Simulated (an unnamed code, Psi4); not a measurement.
# Timings for TeCl2: PBE, CCSD(T) and more

TeCl2 has 3 atoms, and is taken here with a charge of +1 and with spin multiplicity 2. A run at the CCSD(T)/def2-QZVPP level (222 basis functions) needed 20 s in the unnamed code, on one NVIDIA H100 GPU and 2 threads of an AMD EPYC 7R13 (Zen 3).

Neighbour distances: Te–Cl 2.32 Å. Single points, run with the unnamed code. Settings: unrestricted; core potential.

| Method | Basis | Energy (hartree) | Correlation energy (hartree) | Wall time | Hardware | Notes |
| --- | --- | --- | --- | --- | --- | --- |
| PBE-D4 | def2-TZVPP (134 functions) | −1187.80350 | – | 2.4 s | 2 threads, AMD EPYC 7R13 (Zen 3) |  |
| r²SCAN-D4 | def2-TZVPP (134 functions) | −1188.21507 | – | 4.9 s | 2 threads, AMD EPYC 7R13 (Zen 3) |  |
| B3LYP-D4 | def2-TZVPP (134 functions) | −1188.29032 | – | 3.4 s | 2 threads, AMD EPYC 7R13 (Zen 3) |  |
| PBE0-D4 | def2-TZVPP (134 functions) | −1187.87828 | – | 3.4 s | 2 threads, AMD EPYC 7R13 (Zen 3) |  |
| ωB97M-V | def2-TZVPP (134 functions) | −1188.09025 | – | 11 s | 2 threads, AMD EPYC 7R13 (Zen 3) |  |
| B2PLYP | def2-TZVPP (134 functions) | −1187.73006 | – | 4.9 s | 2 threads, AMD EPYC 7R13 (Zen 3) | 14 frozen orbitals |
| CCSD(T) | def2-TZVPP (134 functions) | −1186.60254 | −0.84741 | 18 s | 1 × NVIDIA H100 + 2 threads, AMD EPYC 7R13 (Zen 3) | 14 frozen orbitals |
| CCSD(T) | def2-QZVPP (222 functions) | −1186.81417 | −1.02830 | 20 s | 1 × NVIDIA H100 + 2 threads, AMD EPYC 7R13 (Zen 3) | 14 frozen orbitals |

No ratio to PBE-D4/def2-TZVPP is drawn for the higher levels, because of different hardware or settings or searches for a lower state. A busy host probably lengthened the runs of CCSD(T)/def2-TZVPP and CCSD(T)/def2-QZVPP.

Another geometry was used too. Neighbour distances: Te–Cl 2.33 Å. Single points, run with Psi4 1.11. Settings: def2-SVP (62 functions); unrestricted; core potential. Hardware for each run: 1 thread of an Intel Xeon Platinum 8259CL (Cascade Lake).

| Method | Energy (hartree) | Correlation energy (hartree) | Notes |
| --- | --- | --- | --- |
| PBE | −1187.45734 | – |  |
| TPSS | −1187.77683 | – |  |
| HF | −1185.41186 | – |  |
| MP2 | −1185.77813 | −0.36627 | 14 frozen orbitals |
| CCSD(T) | −1185.82526 | −0.41341 | 14 frozen orbitals |

MP2 gives 89 % of the correlation energy of CCSD(T).

The CCSD(T)/def2-QZVPP run was launched with `dft run in.yaml --threads 2 --pin off --events-out ev --progress --plain --max-ram 32768MiB --backend cuda --devices 0, --max-vram 18GiB`.

Times are wall-clock times, each measured once on a host shared with other jobs, which makes it rough. Other jobs may have used the GPU too. The unnamed code was a development build of December 2026, and later builds may differ in speed. Unless noted, its times include a search for a lower state from other starts. The results hold for the settings shown, and need not be converged.
